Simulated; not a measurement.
# How long does r²SCAN take for C6H10S?

C6H10S (SMILES SCCC1=CCC1) has 17 atoms, and is taken here as neutral and with spin multiplicity 1. A run at the r²SCAN-D4/def2-SVP level (152 basis functions) took 2.0 s, on 4 threads of an Arm Neoverse V1. Every run below took under ten seconds.

Neighbour distances: C–S 1.83 Å, C–C 1.33 to 1.55 Å, S–H 1.33 Å, C–H 1.07 to 1.09 Å. Single points, computed with an electronic-structure code. Hardware for each run: 4 threads of an Arm Neoverse V1.

| Method | Basis | Energy (hartree) | Wall time | Notes |
| --- | --- | --- | --- | --- |
| r²SCAN-D4 | def2-SVP (152 functions) | −632.32434 | 2.0 s | no search from other starts |
| HF | STO-3G (49 functions) | −623.37600 | 0.20 s |  |

No cost ratio is given, since the runs differ in settings.

The r²SCAN-D4/def2-SVP run was launched with `dft run input.yaml --threads 4 --pin off --max-ram 7830MiB --events-out events.jsonl --progress --plain --runs-dir runs`.

Times are wall-clock times, each measured once on a shared host, where other jobs can slow it. The program was a development build of December 2026, and later builds may differ in speed. Unless noted, its times include a search for a lower state from other starts. Results belong to these settings; their convergence is not shown here.
